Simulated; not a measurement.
# KZrCPO7 at 2 levels of theory: results, times and hardware

The system is a periodic cell of composition KZrCPO7. A run at the r²SCAN level (22 atoms, 4×4×3 k mesh) finished in 3.2 min, on 1 thread of an Intel Xeon Platinum 8259CL (Cascade Lake). Every run below took under five minutes.

Cell: 22 atoms, space group P2_1, edges of 5.863, 6.714 and 10.051 Å, angles of 90°, 90.8° and 90°, 17.98 Å³ per atom. Single points with forces, stress, populations and field gradients, computed with an electronic-structure code. Settings: a 4×4×3 k mesh; no spin polarisation. Each one ran with 1 thread of an Intel Xeon Platinum 8259CL (Cascade Lake).
- PBE (plane waves to 420 eV with PAW; also fields on a grid): 1.8 min; gap 3.94 eV, pressure −0.8 GPa, largest force 0.363 eV/Å
- r²SCAN (plane waves to 500 eV with PAW): 3.2 min; gap 4.42 eV, pressure −3.6 GPa, largest force 1.072 eV/Å

No ratio is drawn from the two times, since the runs differ in settings.

The r²SCAN run was launched with `dft run input.yaml --threads 1 --pin off --max-ram 2560MiB --backend cpu --events-out ev --progress --plain --runs-dir out`.

Each time is the wall time of a single run on a host shared with other jobs, which makes it rough. The times of the program are those of a development build of December 2026. Gaps are read on the k mesh, which can miss the band edges. The results hold for the settings shown, and need not be converged.
